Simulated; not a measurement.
How long does HSE06 take for CuGa47N47?

The system is a supercell of composition CuGa47N47. A run at the HSE06 level (95 atoms, 1×1×1 shifted k mesh) finished in 98 s, on one NVIDIA H100 GPU and 4 threads of an AMD EPYC 7R13 (Zen 3), building on an earlier run. Every run below took under five minutes.

Cell: 95 atoms, edges of 11.150, 11.150 and 10.487 Å, angles of 90°, 90° and 120°, 11.88 Å³ per atom. Single points with forces, computed with an electronic-structure code. Settings: spin-polarised; total moment held. Hardware for each run: one NVIDIA H100 GPU and 4 threads of an AMD EPYC 7R13 (Zen 3).

Method  Basis                         k mesh         Gap (eV)  Largest force (eV/Å)  Net moment (μB)  Wall time  Notes
PBE     PAW (an earlier set), 420 eV  2×2×2 shifted  0.35      0.086                 1.00             30 s       started from an earlier run; also populations, field gradients and analysis of states
r²SCAN  PAW (an earlier set), 500 eV  1×1×1 shifted  0.78      0.249                 1.00             6.0 s
HSE06   PAW (an earlier set), 420 eV  1×1×1 shifted  1.98      0.440                 1.00             98 s       started from an earlier run; also populations, field gradients and analysis of states

No ratio to PBE is drawn for r²SCAN or HSE06, since the runs differ in settings.

Times are wall-clock times, each measured once on a shared host, where other jobs can slow it. Other jobs may have used the GPU too. The program was a development build of December 2026, and later builds may differ in speed. With spin, its times can include a search for a lower state. Gaps lie between the cell's highest filled and lowest empty level on the k mesh. Results belong to these settings; their convergence is not shown here.
